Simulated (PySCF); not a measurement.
What HF and B3LYP cost for EuH2O

EuH2O has 4 atoms, and is taken here with a charge of +2 and with spin multiplicity 1. A run at the B3LYP level (55 basis functions) took 2.1 s in PySCF, on 2 threads of an AMD EPYC 7R43 (Zen 3), building on an earlier run.

Neighbour distances: Eu–O 2.42 Å, O–H 0.98 Å. Single points with forces, run with PySCF 2.14.0. Settings: Eu lcecp-0-SVP with ECP53, O def2-SVP, H def2-SVP (55 functions); density fitting; 7 f electrons in the core, outside the multiplicity; started from an earlier run. Each one ran with 2 threads of an AMD EPYC 7R43 (Zen 3).

Method  Energy (hartree)  HOMO–LUMO gap (eV)  Wall time
HF      −104.47350        15.77               1.0 s
B3LYP   −105.18793        7.91                2.1 s

No ratio is drawn from the two times, because of a start from an earlier run.

The B3LYP run was launched with:
    OMP_NUM_THREADS=2 python run.py

Times are wall-clock times, each measured once on a host shared with other jobs, which makes it rough. The results hold for the settings shown, and need not be converged.
